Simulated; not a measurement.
C10H10Cl2MoN: results and run times by method

C10H10Cl2MoN has 24 atoms, and is taken here with a charge of +1 and with spin multiplicity 3, which need not be its ground state. A run at the B2PLYP/def2-TZVP level (515 basis functions) took 18 s, on one NVIDIA H100 GPU and 2 threads of an AMD EPYC 7R13 (Zen 3), building on an earlier run.

Neighbour distances include: Mo–Cl 2.38 Å, Mo–N 2.19 Å, Mo–C 2.33 to 2.35 Å, C–N 1.35 Å. Single points, computed with an electronic-structure code. Settings: def2-TZVP (515 functions); unrestricted; no search from other starts; density fitting; core potential. Hardware for each run: one NVIDIA H100 GPU and 2 threads of an AMD EPYC 7R13 (Zen 3).

Method        Energy (hartree)  Wall time  Notes
PBE-D4        −1429.65233       13 s       started from an earlier run
r²SCAN-D4     −1430.26879       13 s       started from an earlier run
CAM-B3LYP-D4  −1430.27065       13 s       started from an earlier run
HSE06-D4      −1429.67011       12 s       started from an earlier run
PBE0-D4       −1429.71219       17 s
B2PLYP        −1429.75794       18 s       21 frozen orbitals; started from an earlier run

No ratio to PBE-D4 is drawn for the higher levels, because of different settings or a start from an earlier run.

The B2PLYP run was launched with:
    dft run in.yaml --threads 2 --pin off --events-out ev --progress --plain --max-ram 32768MiB --backend cuda --devices 0, --max-vram 18GiB

Each time is the wall time of a single run on a shared host, where other jobs can slow it. Other jobs may have used the GPU too. The times of the program are those of a development build of December 2026. Results belong to these settings; their convergence is not shown here.
